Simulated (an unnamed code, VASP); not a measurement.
# How long does r²SCAN take for LiCo6Ge6?

The system is a crystal of composition LiCo6Ge6. A run at the r²SCAN level (13 atoms, 7×7×4 k mesh) took 39 min in VASP, with 1 MPI rank on an Intel Xeon.

Starting cell: 13 atoms, space group P6/mmm, edges of 5.062, 5.062 and 7.619 Å, angles of 90°, 90° and 120°, 13.01 Å³ per atom. Relaxation of cell and atoms, run with the unnamed code. Settings: plane waves to 420 eV with PAW; a 9×9×4 k mesh; no spin polarisation; PBE. Result: relaxed volume 13.01 Å³/atom, no gap.

Another cell: 13 atoms, space group P6/mmm, edges of 5.048, 5.048 and 7.729 Å, angles of 90°, 90° and 120°, 13.12 Å³ per atom. Single point with forces, stress and fields on a grid, run with VASP 6.6.1. Settings: plane waves to 830 eV with PAW (Co, Ge_d, Li_sv); a 7×7×4 k mesh; no spin polarisation. r²SCAN took 39 min with 1 MPI rank on an Intel Xeon. Result: no gap, pressure −6.6 GPa, largest force 0.351 eV/Å.

The time of r²SCAN includes a first step with PBE, which took 14 min.

Each step of the r²SCAN run was launched with `mpirun -np 1 vasp_std > vasp.out`.

Times are wall-clock times, each measured once on a host shared with other jobs, which makes it rough. The results hold for the settings shown, and need not be converged.
